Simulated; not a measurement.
# Timings for C3H5FMg: r²SCAN, CCSD(T) and more

C3H5FMg has 10 atoms, and is taken here as neutral and with spin multiplicity 1. A run at the CCSD(T)/def2-SVP level (99 basis functions) took 11 s, on 2 threads of an Arm Neoverse V1. Every run below took under a minute.

Neighbour distances: Mg–F 1.78 Å, Mg–C 2.07 Å, C–C 1.36 to 1.50 Å, C–H 1.11 Å. Single points, computed with an electronic-structure code. Each one ran with 2 threads of an Arm Neoverse V1.
- PBE0 (def2-TZVPD, 231 functions; also forces): 7.8 s; energy −417.02383 hartree, HOMO–LUMO gap 6.22 eV, dipole 2.43 D
- MP2 (def2-TZVPP, 226 functions; 5 frozen orbitals): 4.5 s; energy −416.63949 hartree, correlation energy −0.95548 hartree
- CCSD(T) (def2-SVP, 99 functions; 5 frozen orbitals): 11 s; energy −416.05686 hartree, correlation energy −0.69597 hartree

No ratio to PBE0/def2-TZVPD is drawn for MP2/def2-TZVPP or CCSD(T)/def2-SVP, since the runs differ in settings.

Another geometry was used too. Neighbour distances: Mg–F 1.72 Å, Mg–C 2.05 Å, C–C 1.32 to 1.49 Å, C–H 1.08 to 1.10 Å. Single point, computed with an electronic-structure code. Settings: def2-SVP (99 functions); no search from other starts. r²SCAN-D4 took 2.3 s on 2 threads of an Arm Neoverse V1. Result: energy −416.88870 hartree.

The CCSD(T)/def2-SVP run was launched with `dft run input.yaml --threads 2 --pin off --max-ram 4350MiB --events-out events.jsonl --progress --plain --runs-dir runs`.

Each time is the wall time of a single run on a host shared with other jobs, which makes it rough. The times of the program are those of a development build of December 2026. Unless noted, its times include a search for a lower state from other starts. Results belong to these settings; their convergence is not shown here.
